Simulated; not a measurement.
# The cost of calculations on Ga2H4S2F2

Ga2H4S2F2 has 10 atoms, and is taken here as neutral and with spin multiplicity 1. A run at the r²SCAN-D4/def2-SVP level (148 basis functions) needed 3.6 s, on 2 threads of an Arm Neoverse V2.

Neighbour distances include: Ga–Ga 2.84 Å, Ga–S 2.22 Å, Ga–F 1.78 to 1.80 Å, Ga–H 1.54 Å. No bond of normal length joins Ga2H2SF2 and H2S, which come within 2.51 Å. Single points, computed with an electronic-structure code. Each one ran with 2 threads of an Arm Neoverse V2.
- r²SCAN-D4 (def2-SVP, 148 functions; no search from other starts): 3.6 s; energy −4847.26930 hartree, HOMO–LUMO gap 3.26 eV
- HF (STO-3G, 68 functions): 1.5 s; energy −4786.49624 hartree

No ratio is drawn from the two times, since the runs differ in settings.

The r²SCAN-D4/def2-SVP run was launched with `dft run input.yaml --threads 2 --pin off --max-ram 6090MiB --events-out events.jsonl --progress --plain --runs-dir runs`.

Times are wall-clock times, each measured once on a shared host, where other jobs can slow it. The program was a development build of December 2026, and later builds may differ in speed. Unless noted, its times include a search for a lower state from other starts. Results belong to these settings; their convergence is not shown here.
